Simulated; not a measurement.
# What PBE and CCSD(T) cost for SeS2

SeS2 has 3 atoms, and is taken here with a charge of +1 and with spin multiplicity 2. A run at the CCSD(T)/def2-TZVPP level (132 basis functions) needed 13 s, on 4 threads of an Arm Neoverse V1, building on an earlier run. Every run below took under a minute.

Neighbour distances: Se–S 2.06 Å, S–S 1.91 Å. Single points, run with an electronic-structure code. Settings: unrestricted. Each one ran with 4 threads of an Arm Neoverse V1.
- PBE-D4 (def2-TZVP, 122 functions; no search from other starts; started from an earlier run): 3.4 s; energy −3196.94171 hartree
- r²SCAN-D4 (def2-TZVP, 122 functions; no search from other starts; started from an earlier run): 4.5 s; energy −3197.55931 hartree
- PBE0-D4 (def2-TZVP, 122 functions): 4.5 s; energy −3197.06001 hartree
- CCSD(T) (def2-TZVPP, 132 functions; 19 frozen orbitals; no search from other starts; started from an earlier run): 13 s; energy −3195.23034 hartree, correlation energy −0.61664 hartree

No ratio to PBE-D4/def2-TZVP is drawn for r²SCAN-D4/def2-TZVP, PBE0-D4/def2-TZVP or CCSD(T)/def2-TZVPP, because of different settings or a start from an earlier run. ⟨S²⟩ of the unrestricted determinant reaches 1.57, against 0.75 for a pure spin state. The T1 diagnostic reaches 0.046, so coupled cluster is less dependable here than usual.

The CCSD(T)/def2-TZVPP run was launched with `dft run in.yaml --threads 4 --pin off --events-out ev --progress --plain --max-ram 3916MiB`.

Each time is the wall time of a single run on a host shared with other jobs, which makes it rough. The program was a development build of December 2026, and later builds may differ in speed. Unless noted, its times include a search for a lower state from other starts. The results hold for the settings shown, and need not be converged.
